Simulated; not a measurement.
How long does CCSD(T) take for CH3Si?

CH3Si has 5 atoms, and is taken here with a charge of −1 and with spin multiplicity 1. A run at the CCSD(T)/def2-TZVPPD level (136 basis functions) needed 24 s, on 2 threads of an Arm Neoverse V1. Every run below took under a minute.

Neighbour distances: Si–C 1.95 Å, C–H 1.10 to 1.11 Å. Single points, run with an electronic-structure code. Settings: def2-TZVPPD (136 functions). Hardware for each run: 2 threads of an Arm Neoverse V1.

Method     Energy (hartree)  Correlation energy (hartree)  HOMO–LUMO gap (eV)  Wall time  Notes
PBE-D4     −329.12349        –                             –                   3.0 s
r²SCAN-D4  −329.26758        –                             –                   5.5 s
B3LYP-D4   −329.35955        –                             –                   3.9 s
PBE0-D4    −329.15470        –                             1.26                3.7 s
ωB97M-V    −329.28050        –                             –                   13 s
CCSD(T)    −328.79337        −0.34283                      –                   24 s       6 frozen orbitals

At the same numerical settings on the same kind of machine, r²SCAN-D4 took about 1.8 times as long as PBE-D4, ωB97M-V about 4.3 times and CCSD(T) about 8.0 times. The highest filled level lies above zero in at least one run, where the extra charge is then held only by the finite basis.

The CCSD(T) run was launched with:
    dft run in.yaml --threads 2 --pin off --events-out ev --progress --plain --max-ram 4352MiB

Each time is the wall time of a single run on a host shared with other jobs, which makes it rough. The times of the program are those of a development build of December 2026. Unless noted, its times include a search for a lower state from other starts. Results belong to these settings; their convergence is not shown here.
